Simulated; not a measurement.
# Si3Te at 8 levels of theory: results, times and hardware

Si3Te has 4 atoms, and is taken here as neutral and with spin multiplicity 1. A run at the CCSD(T)/def2-TZVPP level (176 basis functions) needed 35 s, on 4 threads of an Arm Neoverse V1, building on an earlier run. Every run below took under a minute.

Neighbour distances: Si–Te 2.54 Å, Si–Si 2.29 to 2.43 Å. Single points, run with an electronic-structure code. Settings: no search from other starts; core potential; started from an earlier run. Hardware for each run: 4 threads of an Arm Neoverse V1.

| Method | Basis | Energy (hartree) | Correlation energy (hartree) | HOMO–LUMO gap (eV) | Dipole (D) | Wall time | Notes |
| --- | --- | --- | --- | --- | --- | --- | --- |
| PBE-D4 | def2-TZVP (161 functions) | −1136.09098 | – | 1.25 | 0.75 | 1.8 s | also forces |
| r²SCAN-D4 | def2-TZVP (161 functions) | −1136.53992 | – | 1.45 | – | 3.8 s |  |
| BHLYP-D4 | def2-TZVP (161 functions) | −1136.44553 | – | 4.01 | – | 2.4 s |  |
| PBE0-D4 | def2-TZVP (161 functions) | −1136.16859 | – | 2.64 | – | 2.4 s |  |
| ωB97M-V | def2-TZVP (161 functions) | −1136.42258 | – | 6.09 | – | 7.5 s |  |
| MP2 | def2-TZVP (161 functions) | −1134.55700 | −0.79289 | – | – | 2.5 s | 19 frozen orbitals |
| RPA@PBE | def2-TZVP (161 functions) | −1134.83774 | −1.12391 | – | – | 4.0 s | 19 frozen orbitals |
| CCSD(T) | def2-TZVPP (176 functions) | −1134.58568 | −0.82136 | – | – | 35 s | 19 frozen orbitals |

No ratio to PBE-D4/def2-TZVP is drawn for the higher levels, since the runs differ in settings.

The CCSD(T)/def2-TZVPP run was launched with `dft run in.yaml --threads 4 --pin off --events-out ev --progress --plain --max-ram 4787MiB`.

Each time is the wall time of a single run on a shared host, where other jobs can slow it. The times of the program are those of a development build of December 2026. The results hold for the settings shown, and need not be converged.
